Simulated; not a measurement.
SnH4O3 at 2 levels of theory: results, times and hardware

SnH4O3 has 8 atoms, and is taken here as neutral and with spin multiplicity 1. A geometry optimisation at the PBE0-D4/def2-SVP level (88 basis functions) finished in 45 s, on 2 threads of an Arm Neoverse N1. Every run below took under a minute.

Neighbour distances at the start: Sn–O 1.99 to 2.03 Å, O–H 0.97 to 0.98 Å. No bond of normal length joins SnH2O2 and H2O, which come within 2.70 Å. Geometry optimisation, run with an electronic-structure code. Settings: def2-SVP (88 functions); core potential. PBE0-D4 took 45 s on 2 threads of an Arm Neoverse N1. Result: energy −442.02238 hartree, dipole 4.05 D.

Neighbour distances at the start: Sn–O 2.01 to 2.08 Å, O–H 0.98 to 0.99 Å. No bond of normal length joins SnH2O2 and H2O, which come within 1.92 Å. Geometry optimisation, computed with an electronic-structure code. Settings: def2-SVP (88 functions); core potential. PBE took 13 s on 2 threads of an Arm Neoverse V2. Result: energy −442.01758 hartree, dipole 3.95 D.

The PBE0-D4 run was launched with:
    dft run input.yaml --threads 2 --pin off --max-ram 3072MiB --backend cpu --events-out ev --progress --plain --runs-dir out

Each time is the wall time of a single run on a host shared with other jobs, which makes it rough. The program was a development build of December 2026, and later builds may differ in speed. Unless noted, its times include a search for a lower state from other starts. The results hold for the settings shown, and need not be converged.
